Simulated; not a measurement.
C4H6ClFO2Ti: results and run times by method

C4H6ClFO2Ti (SMILES [CH3][Ti-]1([F])([Cl])[O]C=CC=[O+]1) has 15 atoms, and is taken here as neutral and with spin multiplicity 3, which need not be its ground state. A run at the MP2/ANO-RCC-VTZP level (387 basis functions) finished in 13 s, on one NVIDIA H100 GPU and 4 threads of an AMD EPYC 7R13 (Zen 3). Every run below took under a minute.

Neighbour distances include: Ti–Cl 2.31 Å, Ti–F 1.60 Å, Ti–O 1.77 to 2.15 Å, Ti–C 2.11 Å. The geometry need not be a minimum. Single point, run with an electronic-structure code. Settings: ANO-RCC-VTZP (387 functions); unrestricted; no search from other starts. MP2 (no frozen orbitals) took 13 s on one NVIDIA H100 GPU and 4 threads of an AMD EPYC 7R13 (Zen 3). Result: energy −1720.38632 hartree, correlation energy −2.16603 hartree.

Another geometry was used too. Neighbour distances include: Ti–Cl 2.32 Å, Ti–F 1.85 Å, Ti–O 2.06 to 2.14 Å, Ti–C 2.16 Å. The geometry need not be a minimum. Single point with forces, run with an electronic-structure code. Settings: def2-SVPD (258 functions); restricted open-shell. LDA took 27 s on 4 threads of an AMD EPYC 7R13 (Zen 3). Result: energy −1708.90007 hartree, dipole 5.91 D.

The MP2/ANO-RCC-VTZP run was launched with:
    dft run in.yaml --threads 4 --pin off --events-out ev --progress --plain --max-ram 66560MiB --backend cuda --devices 0, --max-vram 37GiB

Times are wall-clock times, each measured once on a shared host, where other jobs can slow it. Other jobs may have used the GPU too. The program was a development build of December 2026, and later builds may differ in speed. Unless noted, its times include a search for a lower state from other starts. The results hold for the settings shown, and need not be converged.
